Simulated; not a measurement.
# C7H4N2O at 3 levels of theory: results, times and hardware

C7H4N2O (SMILES N#Cc1ccc(C=O)cn1) has 14 atoms, and is taken here as neutral and with spin multiplicity 1. A run at the CCSD(T)/def2-SVP level (160 basis functions) needed 2.4 min, on 2 threads of an Arm Neoverse V1.

Neighbour distances: C–O 1.21 Å, C–N 1.16 to 1.34 Å, C–C 1.39 to 1.49 Å, C–H 1.09 to 1.12 Å. Single points, run with an electronic-structure code. Hardware for each run: 2 threads of an Arm Neoverse V1.

| Method | Basis | Energy (hartree) | Correlation energy (hartree) | Wall time | Notes |
| --- | --- | --- | --- | --- | --- |
| MP2 | def2-TZVPP (366 functions) | −452.98998 | −1.67894 | 33 s | 10 frozen orbitals |
| CCSD(T) | def2-SVP (160 functions) | −452.27200 | −1.47301 | 2.4 min | 10 frozen orbitals |

No cost ratio is given, since the runs differ in settings.

Another geometry was used too. Neighbour distances: C–O 1.20 Å, C–N 1.14 to 1.33 Å, C–C 1.38 to 1.47 Å, C–H 1.08 to 1.11 Å. Single point, computed with an electronic-structure code. Settings: def2-SVP (160 functions); no search from other starts. r²SCAN-D4 took 4.8 s on 2 threads of an Arm Neoverse V1. Result: energy −453.25608 hartree, HOMO–LUMO gap 2.94 eV.

The CCSD(T)/def2-SVP run was launched with `dft run input.yaml --threads 2 --pin off --max-ram 5220MiB --events-out events.jsonl --progress --plain --runs-dir runs`.

Each time is the wall time of a single run on a shared host, where other jobs can slow it. The times of the program are those of a development build of December 2026. Unless noted, its times include a search for a lower state from other starts. The results hold for the settings shown, and need not be converged.
